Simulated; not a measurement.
# What r²SCAN and CCSD(T) cost for SiNH2OF2

SiNH2OF2 (SMILES O[NH+]=[Si](F)F) has 7 atoms, and is taken here with a charge of +1 and with spin multiplicity 1. A run at the CCSD(T)/def2-SVP level (84 basis functions) took 7.8 s, on 1 thread of an Intel Xeon Platinum 8259CL (Cascade Lake).

Neighbour distances include: Si–F 1.55 Å, Si–N 1.65 Å, N–O 1.40 Å, O–H 0.98 Å. Single points, computed with an electronic-structure code. Each run used 1 thread of an Intel Xeon Platinum 8259CL (Cascade Lake).
- MP2 (def2-TZVPP, 194 functions; 9 frozen orbitals): 7.8 s; energy −619.26435 hartree, correlation energy −1.03528 hartree
- CCSD(T) (def2-SVP, 84 functions; 9 frozen orbitals): 7.8 s; energy −618.52301 hartree, correlation energy −0.83876 hartree

No cost ratio is given, since the runs differ in settings.

Another geometry was used too. Neighbour distances include: Si–F 1.54 to 1.55 Å, Si–N 1.67 Å, N–O 1.40 Å, O–H 0.98 Å. Single point, run with an electronic-structure code. Settings: def2-SVP (84 functions); no search from other starts. r²SCAN-D4 took 2.1 s on 1 thread of an Intel Xeon Platinum 8259CL (Cascade Lake). Result: energy −619.57057 hartree, HOMO–LUMO gap 4.52 eV.

The CCSD(T)/def2-SVP run was launched with `dft run input.yaml --threads 1 --pin off --max-ram 2610MiB --events-out events.jsonl --progress --plain --runs-dir runs`.

Each time is the wall time of a single run on a shared host, where other jobs can slow it. The program was a development build of December 2026, and later builds may differ in speed. Unless noted, its times include a search for a lower state from other starts. The results hold for the settings shown, and need not be converged.
